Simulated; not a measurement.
# W2B2: results and run times by method

W2B2 has 4 atoms, and is taken here as neutral and with spin multiplicity 3, which need not be its ground state. A run at the RPA@PBE/def2-TZVP level (142 basis functions) needed 4.8 s, on 4 threads of an Arm Neoverse V2, building on an earlier run. Every run below took under a minute.

Neighbour distances: W–W 2.39 Å, W–B 2.00 Å. Single points, computed with an electronic-structure code. Settings: def2-TZVP (142 functions); unrestricted; no search from other starts; core potential; started from an earlier run. Each one ran with 4 threads of an Arm Neoverse V2.

| Method | Energy (hartree) | Correlation energy (hartree) | Wall time | Notes |
| --- | --- | --- | --- | --- |
| PBE-D4 | −183.70395 | – | 6.0 s |  |
| B97M-V | −183.67440 | – | 28 s |  |
| r²SCAN-D4 | −183.70547 | – | 15 s |  |
| BHLYP-D4 | −183.32123 | – | 9.0 s |  |
| HSE06-D4 | −183.56656 | – | 4.8 s |  |
| PBE0-D4 | −183.56881 | – | 7.5 s |  |
| RPA@PBE | −183.17874 | −1.44181 | 4.8 s | 2 frozen orbitals |

No ratio to PBE-D4 is drawn for the higher levels, because of a start from an earlier run. ⟨S²⟩ of the unrestricted determinant reaches 2.28, against 2.00 for a pure spin state.

The RPA@PBE run was launched with `dft run in.yaml --threads 4 --pin off --events-out ev --progress --plain --max-ram 3916MiB`.

Times are wall-clock times, each measured once on a host shared with other jobs, which makes it rough. The program was a development build of December 2026, and later builds may differ in speed. Results belong to these settings; their convergence is not shown here.
